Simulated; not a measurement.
# Timings for C4H9BF2: wPBEh and PBE-QIDH

C4H9BF2 has 16 atoms, and is taken here with a charge of −1 and with spin multiplicity 2. A run at the PBE-QIDH/ANO-RCC-VTZP level (336 basis functions) finished in 81 s, on 8 threads of an Arm Neoverse V1.

Neighbour distances: B–F 1.32 Å, C–C 1.52 to 1.53 Å, B–C 1.56 Å, C–H 1.09 to 1.10 Å. Single point with forces, computed with an electronic-structure code. Settings: cc-pVTZ-DK (336 functions); restricted open-shell. wPBEh took 71 s on 8 threads of an Arm Neoverse V1. Result: energy −382.44171 hartree.

Another geometry was used too. Neighbour distances: B–F 1.32 to 1.35 Å, C–C 1.36 to 1.59 Å, B–C 1.47 Å, C–H 0.99 to 1.21 Å. The geometry need not be a minimum. Single point with forces, run with an electronic-structure code. Settings: ANO-RCC-VTZP (336 functions); unrestricted. PBE-QIDH (7 frozen orbitals) took 81 s on 8 threads of an Arm Neoverse V1. Result: energy −382.36287 hartree.

The PBE-QIDH/ANO-RCC-VTZP run was launched with `dft run in.yaml --threads 8 --pin off --events-out ev --progress --plain --max-ram 18278MiB`.

Times are wall-clock times, each measured once on a host shared with other jobs, which makes it rough. The program was a development build of December 2026, and later builds may differ in speed. Unless noted, its times include a search for a lower state from other starts. Results belong to these settings; their convergence is not shown here.
